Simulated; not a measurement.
# Timings for C2H4AgAlO: HF and r²SCAN

C2H4AgAlO has 9 atoms, and is taken here as neutral and with spin multiplicity 1. A run at the r²SCAN-D4/def2-SVP level (111 basis functions) finished in 2.5 s, on 2 threads of an Arm Neoverse V2. Every run below took under ten seconds.

Neighbour distances include: Ag–Al 2.92 Å, Ag–C 2.36 to 2.41 Å, Al–O 1.69 Å, C–O 1.28 Å. Single points, run with an electronic-structure code. Each one ran with 2 threads of an Arm Neoverse V2.
- r²SCAN-D4 (def2-SVP, 111 functions; no search from other starts; core potential): 2.5 s; energy −542.90958 hartree
- HF (STO-3G, 55 functions): 0.52 s; energy −5536.46693 hartree

No cost ratio is given, since the runs differ in settings.

The r²SCAN-D4/def2-SVP run was launched with `dft run input.yaml --threads 2 --pin off --max-ram 4350MiB --events-out events.jsonl --progress --plain --runs-dir runs`.

Times are wall-clock times, each measured once on a shared host, where other jobs can slow it. The program was a development build of December 2026, and later builds may differ in speed. Unless noted, its times include a search for a lower state from other starts. Results belong to these settings; their convergence is not shown here.
